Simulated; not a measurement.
# CH5OSSi: results and run times by method

CH5OSSi (SMILES C1O[SiH2][SH+]1) has 9 atoms, and is taken here with a charge of +1 and with spin multiplicity 1. A run at the r²SCAN-D4/def2-SVP level (89 basis functions) needed 4.2 s, on 1 thread of an Arm Neoverse N1. Every run below took under ten seconds.

Neighbour distances include: Si–S 2.42 Å, C–S 1.85 Å, Si–O 1.62 Å, C–O 1.40 Å. Single points, run with an electronic-structure code. Each one ran with 1 thread of an Arm Neoverse N1.

| Method | Basis | Energy (hartree) | Wall time | Notes |
| --- | --- | --- | --- | --- |
| r²SCAN-D4 | def2-SVP (89 functions) | −803.32563 | 4.2 s | no search from other starts |
| HF | STO-3G (33 functions) | −792.76394 | 0.32 s |  |

No cost ratio is given, since the runs differ in settings.

The r²SCAN-D4/def2-SVP run was launched with `dft run input.yaml --threads 1 --pin off --max-ram 2610MiB --events-out events.jsonl --progress --plain --runs-dir runs`.

Times are wall-clock times, each measured once on a shared host, where other jobs can slow it. The program was a development build of December 2026, and later builds may differ in speed. Unless noted, its times include a search for a lower state from other starts. Results belong to these settings; their convergence is not shown here.
